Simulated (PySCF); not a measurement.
C5H8F2O: results and run times by method

C5H8F2O (SMILES FC(F)OC1CCC1) has 16 atoms, and is taken here as neutral and with spin multiplicity 1. An NMR calculation at the PBE0/pcSseg-1 level (176 basis functions) needed 38 s in PySCF, on 1 thread of an Arm Neoverse N1. Every run below took under a minute.

Neighbour distances: C–F 1.34 to 1.37 Å, C–O 1.34 to 1.42 Å, C–C 1.53 to 1.54 Å, C–H 1.09 to 1.11 Å. NMR calculations, run with PySCF 2.14.0 (with in-house routines). Settings: density fitting. Each run used 1 thread of an Arm Neoverse N1.

Method  Basis                     Mean C shielding (ppm)  Mean H shielding (ppm)  HOMO–LUMO gap (eV)  Wall time  Notes
LDA     MINI (48 functions)       171.9                   27.42                   8.56                10 s       also field gradients
PBE0    pcSseg-1 (176 functions)  131.6                   28.72                   9.52                38 s       also field gradients
WP04    pcSseg-1 (176 functions)  116.6                   28.95                   9.38                25 s       continuum solvent, acetone

No ratio to LDA/MINI is drawn for PBE0/pcSseg-1 or WP04/pcSseg-1, since the runs differ in settings.

Times are wall-clock times, each measured once on a shared host, where other jobs can slow it. The results hold for the settings shown, and need not be converged.
